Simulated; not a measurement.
# Si32C32F: results and run times by method

The system is a supercell of composition Si32C32F with a charge of −1 per cell. A run at the HSE06 level (65 atoms, 1×1×1 shifted k mesh) took 11 s, on one NVIDIA GB300 GPU and 8 threads of an Arm Neoverse V2. Every run below took under a minute.

Cell: 65 atoms, edges of 8.714 Å, angles of 90°, 10.18 Å³ per atom. Single point with forces, populations and analysis of states, computed with an electronic-structure code. Settings: plane waves to 420 eV with PAW; a 1×1×1 shifted k mesh; no spin polarisation; symmetry off. HSE06 took 11 s on one NVIDIA GB300 GPU and 8 threads of an Arm Neoverse V2. Result: gap 3.36 eV, largest force 0.247 eV/Å.

Starting cell: 65 atoms, edges of 8.714 Å, angles of 90°, 10.18 Å³ per atom. Its atoms' positions may differ from those above. Relaxation of the atoms, run with an electronic-structure code. Further output: populations. Settings: plane waves to 420 eV with PAW; a 1×1×1 shifted k mesh; no spin polarisation; symmetry off. PBEsol took 12 s on one NVIDIA GB300 GPU and 8 threads of an Arm Neoverse V2. Result: gap 2.28 eV.

The HSE06 run was launched with `dft run in.yaml --threads 8 --pin off --max-ram 118750MiB --runs-dir r --events-out ev --progress --plain --backend cuda --devices 0,`.

Times are wall-clock times, each measured once on a shared host, where other jobs can slow it. Other jobs may have used the GPU too. The times of the program are those of a development build of December 2026. Gaps lie between the cell's highest filled and lowest empty level on the k mesh. The 1×1×1 mesh is coarse, and a denser one would cost more. The results hold for the settings shown, and need not be converged.
